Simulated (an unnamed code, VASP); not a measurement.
# Ba4Hf3ZrO12 at 2 levels of theory: results, times and hardware

The system is a periodic cell of composition Ba4Hf3ZrO12. A run at the r²SCAN level (40 atoms, 1×1×1 shifted k mesh) needed 44 min in VASP, with 1 MPI rank on an Intel Xeon Platinum 8259CL (Cascade Lake).

Cell: 40 atoms, edges of 8.326 Å, angles of 90°, 14.43 Å³ per atom. Single points with forces and stress, run with VASP 6.6.1. Settings: plane waves to 520 eV with PAW (Ba_sv, Hf_pv, O, Zr_sv); a 1×1×1 shifted k mesh; no spin polarisation; symmetry off. Each run used 1 MPI rank on an Intel Xeon Platinum 8259CL (Cascade Lake).

| Method | Gap (eV) | Pressure (GPa) | Largest force (eV/Å) | Wall time |
| --- | --- | --- | --- | --- |
| PBEsol | 4.20 | 0.0 | 0.174 | 12 min |
| r²SCAN | 4.81 | 2.4 | 0.260 | 44 min |

No cost ratio is given, since the runs differ in settings. From PBEsol to r²SCAN the gap goes from 4.20 to 4.81 eV. The time of r²SCAN includes a first step with PBE, which took 11 min.

The cell is the same as above. Single point with forces, populations and analysis of states, computed with the unnamed code. Settings: plane waves to 500 eV with PAW; a 1×1×1 shifted k mesh; no spin polarisation; symmetry off. r²SCAN result: gap 4.86 eV, largest force 0.068 eV/Å.

Each step of the r²SCAN (VASP) run was launched with `mpirun -np 1 vasp_std > vasp.out`.

Each time is the wall time of a single run on a shared host, where other jobs can slow it. Gaps are read on the k mesh, which can miss the band edges. The 1×1×1 mesh is coarse, and a denser one would cost more. Results belong to these settings; their convergence is not shown here.
